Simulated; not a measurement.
# The cost of calculations on C5H5ClS

C5H5ClS (SMILES S=C1C=CC(Cl)C1) has 12 atoms, and is taken here as neutral and with spin multiplicity 1. A run at the r²SCAN-D4/def2-SVP level (131 basis functions) needed 1.8 s, on 4 threads of an Arm Neoverse V2. Every run below took under ten seconds.

Neighbour distances: C–Cl 1.81 Å, C–S 1.63 Å, C–C 1.34 to 1.53 Å, C–H 1.08 to 1.09 Å. Single points, computed with an electronic-structure code. Each run used 4 threads of an Arm Neoverse V2.
- r²SCAN-D4 (def2-SVP, 131 functions; no search from other starts): 1.8 s; energy −1051.32642 hartree
- HF (STO-3G, 48 functions): 0.18 s; energy −1037.64072 hartree

No ratio is drawn from the two times, since the runs differ in settings.

The r²SCAN-D4/def2-SVP run was launched with `dft run input.yaml --threads 4 --pin off --max-ram 7830MiB --events-out events.jsonl --progress --plain --runs-dir runs`.

Times are wall-clock times, each measured once on a shared host, where other jobs can slow it. The times of the program are those of a development build of December 2026. Unless noted, its times include a search for a lower state from other starts. Results belong to these settings; their convergence is not shown here.
